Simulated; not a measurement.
CH4BSi: results and run times by method

CH4BSi has 7 atoms, and is taken here as neutral and with spin multiplicity 2. A run at the CCSD(T)/def2-TZVPP level (160 basis functions) finished in 31 s, on 2 threads of an Intel Xeon 6975P-C (Granite Rapids). Every run below took under a minute.

Neighbour distances include: Si–C 1.70 Å, B–Si 1.96 Å, Si–H 1.49 Å, C–H 1.07 Å. Single points, run with an electronic-structure code. Settings: def2-TZVPP (160 functions); unrestricted. Each run used 2 threads of an Intel Xeon 6975P-C (Granite Rapids).

Method     Energy (hartree)  Correlation energy (hartree)  Wall time  Notes
PBE-D4     −354.47059        –                             2.5 s
r²SCAN-D4  −354.65118        –                             3.6 s
B3LYP-D4   −354.75734        –                             2.5 s
PBE0-D4    −354.50865        –                             2.7 s
ωB97M-V    −354.65118        –                             8.0 s
CCSD(T)    −354.10689        −0.39475                      31 s       7 frozen orbitals

No ratio to PBE-D4 is drawn for the higher levels, because of different settings or searches for a lower state. ⟨S²⟩ of the unrestricted determinant reaches 1.39, against 0.75 for a pure spin state. The T1 diagnostic reaches 0.055, so coupled cluster is less dependable here than usual.

The CCSD(T) run was launched with:
    dft run in.yaml --threads 2 --pin off --events-out ev --progress --plain --max-ram 4352MiB

Times are wall-clock times, each measured once on a host shared with other jobs, which makes it rough. The program was a development build of December 2026, and later builds may differ in speed. Unless noted, its times include a search for a lower state from other starts. The results hold for the settings shown, and need not be converged.
